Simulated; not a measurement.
# How long does r²SCAN take for AlSi2SbH?

AlSi2SbH (SMILES [SiH][Al+][Si]#[Sb]) has 5 atoms, and is taken here with a charge of +1 and with spin multiplicity 3, which need not be its ground state. A run at the r²SCAN-D4/def2-SVP level (85 basis functions) finished in 5.7 s, on 1 thread of an Intel Xeon 6975P-C (Granite Rapids). Every run below took under a minute.

Neighbour distances: Si–Sb 2.51 Å, Al–Si 2.36 to 2.44 Å, Si–H 1.56 Å. Single points, computed with an electronic-structure code. Settings: unrestricted. Each one ran with 1 thread of an Intel Xeon 6975P-C (Granite Rapids).
- r²SCAN-D4 (def2-SVP, 85 functions; no search from other starts; core potential): 5.7 s; energy −1061.63880 hartree
- HF (STO-3G, 55 functions): 18 s; energy −7061.89488 hartree

No cost ratio is given, since the runs differ in settings. ⟨S²⟩ of the unrestricted determinant reaches 3.85, against 2.00 for a pure spin state.

The r²SCAN-D4/def2-SVP run was launched with `dft run input.yaml --threads 1 --pin off --max-ram 2610MiB --events-out events.jsonl --progress --plain --runs-dir runs`.

Each time is the wall time of a single run on a shared host, where other jobs can slow it. The program was a development build of December 2026, and later builds may differ in speed. Unless noted, its times include a search for a lower state from other starts. Results belong to these settings; their convergence is not shown here.
